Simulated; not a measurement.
The cost of calculations on CH3BrSSi

CH3BrSSi has 7 atoms, and is taken here as neutral and with spin multiplicity 3, which need not be its ground state. A run at the CCSD(T)/def2-QZVPP level (376 basis functions) finished in 62 s, on one NVIDIA H100 GPU and 1 thread of an AMD EPYC 7R13 (Zen 3). Every run below took under five minutes.

Neighbour distances: Si–Br 2.28 Å, Si–S 2.13 Å, C–S 1.82 Å, C–H 1.10 Å. The geometry need not be a minimum. Single points, computed with an electronic-structure code. Settings: unrestricted.

Method   Basis                       Energy (hartree)  Correlation energy (hartree)  Wall time  Hardware                                           Notes
PBE      def2-TZVP (171 functions)   −3300.98907       –                             12 s       1 thread, AMD EPYC 7R13 (Zen 3)
r²SCAN   def2-TZVP (171 functions)   −3301.65786       –                             17 s       1 thread, AMD EPYC 7R13 (Zen 3)
B3LYP    def2-TZVP (171 functions)   −3301.80811       –                             16 s       1 thread, AMD EPYC 7R13 (Zen 3)
PBE0     def2-TZVP (171 functions)   −3301.14143       –                             16 s       1 thread, AMD EPYC 7R13 (Zen 3)
ωB97M-V  def2-TZVP (171 functions)   −3301.52950       –                             44 s       1 thread, AMD EPYC 7R13 (Zen 3)
B2PLYP   def2-TZVP (171 functions)   −3301.03355       –                             24 s       1 thread, AMD EPYC 7R13 (Zen 3)                    25 frozen orbitals
CCSD(T)  def2-TZVPP (205 functions)  −3299.17441       −0.66544                      16 s       1 × NVIDIA H100 + 1 thread, AMD EPYC 7R13 (Zen 3)  25 frozen orbitals
CCSD(T)  def2-QZVPP (376 functions)  −3299.29585       −0.71583                      62 s       1 × NVIDIA H100 + 1 thread, AMD EPYC 7R13 (Zen 3)  25 frozen orbitals

No ratio to PBE/def2-TZVP is drawn for the higher levels, because of different hardware or settings or searches for a lower state. A busy host probably lengthened several of these runs.

The CCSD(T)/def2-QZVPP run was launched with:
    dft run in.yaml --threads 1 --pin off --events-out ev --progress --plain --max-ram 16896MiB --backend cuda --devices 0, --max-vram 18GiB

Each time is the wall time of a single run on a host shared with other jobs, which makes it rough. Other jobs may have used the GPU too. The times of the program are those of a development build of December 2026. Unless noted, its times include a search for a lower state from other starts. Results belong to these settings; their convergence is not shown here.
